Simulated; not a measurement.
MnAl47N48: results and run times by method

The system is a supercell of composition MnAl47N48 with a charge of +4 per cell. A run at the HSE06 level (96 atoms, 1×1×1 shifted k mesh) needed 18 s, on one NVIDIA GB200 GPU and 8 threads of an Arm Neoverse V2. Every run below took under a minute.

Cell: 96 atoms, edges of 9.341, 10.787 and 9.967 Å, angles of 90°, 10.46 Å³ per atom. Single point with forces, populations and analysis of states, run with an electronic-structure code. Settings: plane waves to 420 eV with PAW; a 1×1×1 shifted k mesh; no spin polarisation; symmetry off. HSE06 took 18 s on one NVIDIA GB200 GPU and 8 threads of an Arm Neoverse V2. Result: gap 0.71 eV, largest force 1.044 eV/Å.

The forces show that the atoms are well away from equilibrium.

Starting cell: 96 atoms, edges of 9.341, 10.787 and 9.967 Å, angles of 90°, 10.46 Å³ per atom. Its atoms' positions may differ from those above. Relaxation of the atoms, run with an electronic-structure code. Further output: populations. Settings: plane waves to 420 eV with PAW; a 1×1×1 shifted k mesh; no spin polarisation; symmetry off. PBEsol took 4.9 s on one NVIDIA GB200 GPU and 8 threads of an Arm Neoverse V2. Result: gap 0.29 eV.

The HSE06 run was launched with:
    dft run in.yaml --threads 8 --pin off --max-ram 118750MiB --runs-dir r --events-out ev --progress --plain --backend cuda --devices 0, --max-vram 170GiB

Times are wall-clock times, each measured once on a host shared with other jobs, which makes it rough. Other jobs may have used the GPU too. The times of the program are those of a development build of December 2026. Gaps lie between the cell's highest filled and lowest empty level on the k mesh. The results hold for the settings shown, and need not be converged.
